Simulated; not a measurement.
C4H4BrN3: results and run times by method

C4H4BrN3 (SMILES C=Cn1ncnc1Br) has 12 atoms, and is taken here as neutral and with spin multiplicity 1. A run at the CCSD(T)/def2-SVP level (150 basis functions) needed 48 s, on 4 threads of an Arm Neoverse V1.

Neighbour distances include: C–Br 1.85 Å, N–N 1.34 Å, C–N 1.31 to 1.40 Å, C–C 1.33 Å. Single points, run with an electronic-structure code. Each run used 4 threads of an Arm Neoverse V1.

Method   Basis                       Energy (hartree)  Correlation energy (hartree)  Wall time  Notes
MP2      def2-TZVPP (321 functions)  −2891.13067       −1.50326                      14 s       16 frozen orbitals
CCSD(T)  def2-SVP (150 functions)    −2890.26488       −1.31422                      48 s       16 frozen orbitals

No ratio is drawn from the two times, since the runs differ in settings.

Another geometry was used too. Neighbour distances include: C–Br 1.85 Å, N–N 1.34 Å, C–N 1.31 to 1.39 Å, C–C 1.32 Å. Single point, computed with an electronic-structure code. Settings: def2-SVP (150 functions); no search from other starts. r²SCAN-D4 took 2.3 s on 4 threads of an Arm Neoverse V1. Result: energy −2892.46956 hartree.

The CCSD(T)/def2-SVP run was launched with:
    dft run input.yaml --threads 4 --pin off --max-ram 7830MiB --events-out events.jsonl --progress --plain --runs-dir runs

Times are wall-clock times, each measured once on a host shared with other jobs, which makes it rough. The program was a development build of December 2026, and later builds may differ in speed. Unless noted, its times include a search for a lower state from other starts. The results hold for the settings shown, and need not be converged.
